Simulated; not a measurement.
# How long does r²SCAN take for FeBiO3?

The system is a crystal of composition FeBiO3. A run at the r²SCAN level (5 atoms, 6×6×6 k mesh) took 3.3 min, on 4 threads of an AMD EPYC 7R13 (Zen 3).

Cell: 5 atoms, space group R3, edges of 5.428 Å, angles of 66.3°, 25.69 Å³ per atom. Single points with forces, stress and bands on a path, run with an electronic-structure code. Settings: all-electron LAPW; a 6×6×6 k mesh; spin-polarised. Each one ran with 4 threads of an AMD EPYC 7R13 (Zen 3).
- LDA: 3.0 min; no gap, pressure −4.7 GPa, largest force 0.958 eV/Å, net moment 4.51 μB
- PBE: 3.0 min; gap 0.13 eV, pressure −0.2 GPa, largest force 0.199 eV/Å, net moment 4.93 μB
- r²SCAN: 3.3 min; gap 1.10 eV, pressure −2.3 GPa, net moment 5.00 μB

No ratio to PBE is drawn for r²SCAN, because of searches for a lower state. The gap is 0.97 eV wider with r²SCAN than with PBE.

The r²SCAN run was launched with `dft run input.yaml --threads 4 --pin off --max-ram 14336MiB --backend cpu --events-out ev --progress --plain --runs-dir out`.

Times are wall-clock times, each measured once on a host shared with other jobs, which makes it rough. The times of the program are those of a development build of December 2026. With spin, its times can include a search for a lower state. Gaps are read on the k mesh, which can miss the band edges. Results belong to these settings; their convergence is not shown here.
